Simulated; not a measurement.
# The cost of calculations on CH4BMgN

CH4BMgN (SMILES C=[N+]1[BH][MgH-]1) has 8 atoms, and is taken here as neutral and with spin multiplicity 1. A run at the r²SCAN-D4/def2-SVP level (80 basis functions) finished in 2.4 s, on 2 threads of an Intel Xeon at 2.5 GHz (Skylake/Cascade Lake). Every run below took under ten seconds.

Neighbour distances include: Mg–N 2.48 Å, Mg–B 2.11 Å, C–N 1.27 Å, B–N 1.31 Å. Single points, run with an electronic-structure code. Each run used 2 threads of an Intel Xeon at 2.5 GHz (Skylake/Cascade Lake).

| Method | Basis | Energy (hartree) | HOMO–LUMO gap (eV) | Wall time | Notes |
| --- | --- | --- | --- | --- | --- |
| r²SCAN-D4 | def2-SVP (80 functions) | −319.88294 | 3.45 | 2.4 s | no search from other starts |
| HF | STO-3G (28 functions) | −314.87463 | – | 0.33 s |  |

No ratio is drawn from the two times, since the runs differ in settings.

The r²SCAN-D4/def2-SVP run was launched with `dft run input.yaml --threads 2 --pin off --max-ram 4350MiB --events-out events.jsonl --progress --plain --runs-dir runs`.

Times are wall-clock times, each measured once on a host shared with other jobs, which makes it rough. The program was a development build of December 2026, and later builds may differ in speed. Unless noted, its times include a search for a lower state from other starts. Results belong to these settings; their convergence is not shown here.
